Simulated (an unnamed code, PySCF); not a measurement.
# How long does CCSD(T) take for C4H8N2O?

C4H8N2O (SMILES CC(=N)CNC=O) has 15 atoms, and is taken here as neutral and with spin multiplicity 1. A run at the CCSD(T)/def2-SVP level (138 basis functions) finished in 28 s in the unnamed code, on 4 threads of an Arm Neoverse V1.

Neighbour distances include: C–O 1.23 Å, C–N 1.28 to 1.44 Å, C–C 1.51 to 1.52 Å, N–H 1.03 Å. Single points, run with the unnamed code. Each run used 4 threads of an Arm Neoverse V1.
- MP2 (def2-TZVPP, 329 functions; 7 frozen orbitals): 7.5 s; energy −341.32513 hartree, correlation energy −1.30247 hartree
- CCSD(T) (def2-SVP, 138 functions; 7 frozen orbitals): 28 s; energy −340.78125 hartree, correlation energy −1.14874 hartree

No ratio is drawn from the two times, since the runs differ in settings.

Another geometry was used too. Neighbour distances include: C–O 1.20 Å, C–N 1.26 to 1.45 Å, C–C 1.50 to 1.51 Å, N–H 1.01 to 1.02 Å. NMR calculation, run with PySCF 2.14.0 (with in-house routines). Settings: pcSseg-1 (159 functions); density fitting; PBE0. Result: mean C shielding 83.7 ppm, mean H shielding 26.99 ppm, HOMO–LUMO gap 7.40 eV.

Another geometry was used too. Neighbour distances include: C–O 1.21 Å, C–N 1.26 to 1.45 Å, C–C 1.50 to 1.52 Å, N–H 1.01 to 1.02 Å. Single point, run with the unnamed code. Settings: def2-SVP (138 functions); no search from other starts. r²SCAN-D4 took 1.6 s on 4 threads of an Arm Neoverse V1. Result: energy −341.51702 hartree.

The CCSD(T)/def2-SVP run was launched with `dft run input.yaml --threads 4 --pin off --max-ram 7830MiB --events-out events.jsonl --progress --plain --runs-dir runs`.

Times are wall-clock times, each measured once on a host shared with other jobs, which makes it rough. The unnamed code was a development build of December 2026, and later builds may differ in speed. Unless noted, its times include a search for a lower state from other starts. Results belong to these settings; their convergence is not shown here.
